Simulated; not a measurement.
# Timings for Li2CdTl: PBE and r²SCAN

The system is a crystal of composition Li2CdTl. A relaxation of cell and atoms at the r²SCAN level (4 atoms, 12×12×12 k mesh) finished in 2.0 min, on 1 thread of an Arm Neoverse V1. Every run below took under five minutes.

Starting cell: 4 atoms, space group F-43m, edges of 4.792 Å, angles of 60°, 19.45 Å³ per atom. Relaxations of cell and atoms, computed with an electronic-structure code. Settings: a 12×12×12 k mesh; no spin polarisation. Hardware for each run: 1 thread of an Arm Neoverse V1.
- PBE (plane waves to 420 eV with PAW): 68 s; relaxed volume 20.45 Å³/atom, no gap
- r²SCAN (plane waves to 500 eV with PAW): 2.0 min; relaxed volume 19.64 Å³/atom, no gap

No cost ratio is given, since the runs differ in settings.

The r²SCAN run was launched with `dft run input.yaml --threads 1 --pin off --max-ram 2560MiB --backend cpu --events-out ev --progress --plain --runs-dir out`.

Each time is the wall time of a single run on a shared host, where other jobs can slow it. The program was a development build of December 2026, and later builds may differ in speed. The results hold for the settings shown, and need not be converged.
